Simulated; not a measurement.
# CH2OSe: results and run times by method

CH2OSe (SMILES OC=[Se]) has 5 atoms, and is taken here as neutral and with spin multiplicity 1. A run at the CCSD(T)/def2-TZVPP level (138 basis functions) needed 21 s, on 2 threads of an Arm Neoverse V2. Every run below took under a minute.

Neighbour distances: C–Se 1.75 Å, C–O 1.33 Å, O–H 0.97 Å, C–H 1.09 Å. Single points, run with an electronic-structure code. Each one ran with 2 threads of an Arm Neoverse V2.

| Method | Basis | Energy (hartree) | Correlation energy (hartree) | HOMO–LUMO gap (eV) | Dipole (D) | Wall time | Notes |
| --- | --- | --- | --- | --- | --- | --- | --- |
| LDA | def2-TZVPP (138 functions) | −2511.79494 | – | 2.41 | – | 0.70 s |  |
| BLYP-D4 | def2-TZVPP (138 functions) | −2516.13180 | – | 2.44 | – | 1.1 s |  |
| B97M-V | def2-TZVPP (138 functions) | −2515.64486 | – | 2.96 | – | 6.0 s |  |
| r²SCAN-D4 | def2-TZVPP (138 functions) | −2516.03843 | – | 2.79 | 3.81 | 3.1 s | also forces |
| HSE06-D4 | def2-TZVPP (138 functions) | −2515.69653 | – | 3.69 | – | 1.6 s |  |
| PBE0-D4 | def2-TZVPP (138 functions) | −2515.69881 | – | 4.47 | – | 1.6 s |  |
| ωB97X-V | def2-TZVPP (138 functions) | −2515.84374 | – | 8.93 | – | 4.5 s |  |
| B2PLYP | def2-TZVPP (138 functions) | −2515.64845 | – | – | – | 3.0 s | 11 frozen orbitals |
| MP2 | def2-QZVPP (263 functions) | −2514.80788 | −1.00113 | – | – | 9.0 s | 11 frozen orbitals |
| RPA@PBE | def2-TZVPP (138 functions) | −2514.73197 | −1.02197 | – | – | 2.7 s | 11 frozen orbitals |
| CCSD(T) | def2-TZVPP (138 functions) | −2514.46023 | −0.70630 | – | – | 21 s | 11 frozen orbitals |

On like hardware and at like settings, B2PLYP/def2-TZVPP took about 2.7 times as long as BLYP-D4/def2-TZVPP, RPA@PBE/def2-TZVPP about 2.4 times and CCSD(T)/def2-TZVPP about 19 times. No ratio to BLYP-D4/def2-TZVPP is drawn for r²SCAN-D4/def2-TZVPP or MP2/def2-QZVPP, since the runs differ in settings.

The CCSD(T)/def2-TZVPP run was launched with `dft run in.yaml --threads 2 --pin off --events-out ev --progress --plain --max-ram 4352MiB`.

Each time is the wall time of a single run on a shared host, where other jobs can slow it. The program was a development build of December 2026, and later builds may differ in speed. Unless noted, its times include a search for a lower state from other starts. Results belong to these settings; their convergence is not shown here.
